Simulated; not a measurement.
# SiSbPF: results and run times by method

SiSbPF (SMILES F[Si]1=[P][Sb-]1) has 4 atoms, and is taken here with a charge of −1 and with spin multiplicity 1. A run at the CCSD(T)/def2-SVPD level (103 basis functions) took 60 s, on 1 thread of an AMD EPYC (Zen 3). Every run below took under five minutes.

Neighbour distances: Sb–P 2.36 Å, Si–Sb 2.68 Å, Si–P 2.33 Å, Si–F 1.73 Å. Single points, run with an electronic-structure code. Settings: core potential. Each run used 1 thread of an AMD EPYC (Zen 3).
- PBE0 (def2-TZVPD, 182 functions; also forces): 24 s; energy −970.79256 hartree, HOMO–LUMO gap 2.47 eV
- MP2 (def2-TZVPPD, 192 functions; 15 frozen orbitals): 30 s; energy −969.38716 hartree, correlation energy −0.87320 hartree
- CCSD(T) (def2-SVPD, 103 functions; 15 frozen orbitals): 60 s; energy −968.75891 hartree, correlation energy −0.59004 hartree

No ratio to PBE0/def2-TZVPD is drawn for MP2/def2-TZVPPD or CCSD(T)/def2-SVPD, since the runs differ in settings.

Another geometry was used too. Neighbour distances: Sb–P 2.77 Å, Si–Sb 2.44 Å, Si–P 2.08 Å, Si–F 1.66 Å. Single point, computed with an electronic-structure code. Settings: def2-SVPD (103 functions); no search from other starts; core potential. r²SCAN-D4 took 6.0 s on 1 thread of an AMD EPYC (Zen 3). Result: energy −970.76071 hartree, HOMO–LUMO gap 0.74 eV.

The highest filled level lies above zero in at least one run, where the extra charge is then held only by the finite basis.

The CCSD(T)/def2-SVPD run was launched with `dft run input.yaml --threads 1 --pin off --max-ram 2610MiB --events-out events.jsonl --progress --plain --runs-dir runs`.

Each time is the wall time of a single run on a host shared with other jobs, which makes it rough. The program was a development build of December 2026, and later builds may differ in speed. Unless noted, its times include a search for a lower state from other starts. The results hold for the settings shown, and need not be converged.
